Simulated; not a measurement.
# Timings for SnGeSiH: r²SCAN, CCSD(T) and more

SnGeSiH (SMILES [SiH]=[Ge]=[Sn]) has 4 atoms, and is taken here as neutral and with spin multiplicity 2. A run at the CCSD(T)/def2-SVP level (81 basis functions) needed 64 s, on 1 thread of an Arm Neoverse V2. Every run below took under five minutes.

Neighbour distances: Sn–Ge 2.55 Å, Ge–Si 2.32 Å, Si–H 1.54 Å. Single points, run with an electronic-structure code. Settings: unrestricted; core potential. Hardware for each run: 1 thread of an Arm Neoverse V2.
- PBE0 (def2-TZVPD, 162 functions; also forces): 40 s; energy −2580.97443 hartree, dipole 1.83 D
- MP2 (def2-TZVPP, 154 functions; 18 frozen orbitals): 1.8 min; energy −2578.79252 hartree, correlation energy −0.60871 hartree
- CCSD(T) (def2-SVP, 81 functions; 18 frozen orbitals): 64 s; energy −2578.23540 hartree, correlation energy −0.42164 hartree

No ratio to PBE0/def2-TZVPD is drawn for MP2/def2-TZVPP or CCSD(T)/def2-SVP, since the runs differ in settings. ⟨S²⟩ of the unrestricted determinant reaches 1.36, against 0.75 for a pure spin state. The T1 diagnostic reaches 0.057, so coupled cluster is less dependable here than usual.

Another geometry was used too. Neighbour distances: Sn–Ge 2.48 Å, Ge–Si 2.31 Å, Si–H 1.50 Å. Single point, run with an electronic-structure code. Settings: def2-SVP (81 functions); unrestricted; no search from other starts; core potential. r²SCAN-D4 took 9.6 s on 1 thread of an Arm Neoverse V2. Result: energy −2581.03624 hartree.

The CCSD(T)/def2-SVP run was launched with `dft run input.yaml --threads 1 --pin off --max-ram 2610MiB --events-out events.jsonl --progress --plain --runs-dir runs`.

Each time is the wall time of a single run on a host shared with other jobs, which makes it rough. The program was a development build of December 2026, and later builds may differ in speed. Unless noted, its times include a search for a lower state from other starts. Results belong to these settings; their convergence is not shown here.
